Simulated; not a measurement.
# How long does r²SCAN take for KRu16?

The system is a slab of composition KRu16. A run at the r²SCAN level (17 atoms, 6×6×1 k mesh) finished in 30 s, on one NVIDIA H100 GPU and 2 threads of an AMD EPYC 7R13 (Zen 3).

Cell: 17 atoms, edges of 5.400, 5.400 and 22.915 Å, angles of 90°, 90° and 60°. Single points with forces, computed with an electronic-structure code. Settings: a 6×6×1 k mesh; no spin polarisation. Each one ran with one NVIDIA H100 GPU and 2 threads of an AMD EPYC 7R13 (Zen 3).

| Method | Basis | Gap (eV) | Largest force (eV/Å) | Wall time |
| --- | --- | --- | --- | --- |
| PBE | PAW, 420 eV | none | 0.586 | 29 s |
| PBEsol | PAW, 420 eV | none | 0.809 | 28 s |
| r²SCAN | PAW, 500 eV | none | 0.697 | 30 s |

No ratio to PBE is drawn for r²SCAN, since the runs differ in settings. The forces show that the atoms are well away from equilibrium.

Each time is the wall time of a single run on a host shared with other jobs, which makes it rough. Other jobs may have used the GPU too. The program was a development build of December 2026, and later builds may differ in speed. Results belong to these settings; their convergence is not shown here.
